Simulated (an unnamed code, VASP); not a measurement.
Li33F32 at 2 levels of theory: results, times and hardware

The system is a supercell of composition Li33F32 with a charge of −1 per cell. A run at the HSE06 level (65 atoms, 1×1×1 shifted k mesh) finished in 13 min in VASP, with 1 MPI rank on an Intel Xeon 6975P-C (Granite Rapids).

Cell: 65 atoms, edges of 8.015 Å, angles of 90°, 7.92 Å³ per atom. Single points with forces and stress, run with VASP 6.6.1. Settings: plane waves to 650 eV with PAW (F, Li_sv); a 1×1×1 shifted k mesh; no spin polarisation; symmetry off. Hardware for each run: 1 MPI rank on an Intel Xeon 6975P-C (Granite Rapids).

Method  Largest force (eV/Å)  Wall time  Notes
PBEsol  0.038                 3.0 min    also fields on a grid
HSE06   0.104                 13 min     PRECFOCK = Fast

No ratio is drawn from the two times, since the runs differ in settings. The time of HSE06 includes a first step with PBE, which took 2.6 min. A busy host probably lengthened the run of HSE06.

Cell: 65 atoms, edges of 8.015 Å, angles of 90°, 7.92 Å³ per atom. Its atoms' positions may differ from those above. Single point with forces, populations and analysis of states, run with the unnamed code. Settings: plane waves to 420 eV with PAW; a 1×1×1 shifted k mesh; no spin polarisation; symmetry off. HSE06 result: gap 2.47 eV, largest force 0.231 eV/Å.

Each step of the HSE06 (VASP) run was launched with:
    mpirun -np 1 vasp_std > vasp.out

Times are wall-clock times, each measured once on a shared host, where other jobs can slow it. Gaps lie between the cell's highest filled and lowest empty level on the k mesh. The 1×1×1 mesh is coarse, and a denser one would cost more. The results hold for the settings shown, and need not be converged.
